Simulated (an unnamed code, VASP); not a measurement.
# Timings for B2SbN: PBE, HSE06 and more

The system is a crystal of composition B2SbN. A run at the HSE06 level (8 atoms, 4×4×4 k mesh) finished in 4.3 min in the unnamed code, on 4 threads of an Intel Xeon at 2.5 GHz (Skylake/Cascade Lake).

Cell: 8 atoms, space group I-42d, edges of 5.369 Å, angles of 130.1°, 130.1° and 73.2°, 11.04 Å³ per atom. Single points with forces, stress and bands on a path, computed with the unnamed code. Settings: no spin polarisation. Each run used 4 threads of an Intel Xeon at 2.5 GHz (Skylake/Cascade Lake).

| Method | Basis | k mesh | Gap (eV) | Pressure (GPa) | Largest force (eV/Å) | Wall time | Notes |
| --- | --- | --- | --- | --- | --- | --- | --- |
| PBE | PAW, 420 eV | 8×8×8 | 1.24 | 1.3 | 0.248 | 17 s |  |
| r²SCAN | PAW, 500 eV | 8×8×8 | 1.49 | 0.0 | 0.003 | 23 s |  |
| HSE06 | PAW, 420 eV | 4×4×4 | 1.98 | −3.5 | 0.095 | 4.3 min | also fields on a grid |
| PBE0 | PAW, 420 eV | 4×4×4 | 2.66 | −3.5 | 0.065 | 3.4 min |  |

No ratio to PBE is drawn for r²SCAN, HSE06 or PBE0, since the runs differ in settings.

Starting cell: 8 atoms, space group I-42d, edges of 5.368 Å, angles of 129.9°, 129.9° and 73.5°, 11.10 Å³ per atom. Relaxation of cell and atoms, run with VASP 6.6.1. Settings: plane waves to 660 eV with PAW (B, N, Sb); an 8×8×8 k mesh; no spin polarisation; r²SCAN with 1 MPI rank on an AMD EPYC (Zen 5). Result: relaxed volume 11.08 Å³/atom, gap 1.45 eV.

r²SCAN includes a first relaxation with PBE.

The HSE06 run was launched with `dft run input.yaml --threads 4 --pin off --max-ram 6451MiB --backend cpu --events-out ev --progress --plain --runs-dir out`.

Each time is the wall time of a single run on a shared host, where other jobs can slow it. The unnamed code was a development build of December 2026, and later builds may differ in speed. Gaps are read on the k mesh, which can miss the band edges. The results hold for the settings shown, and need not be converged.
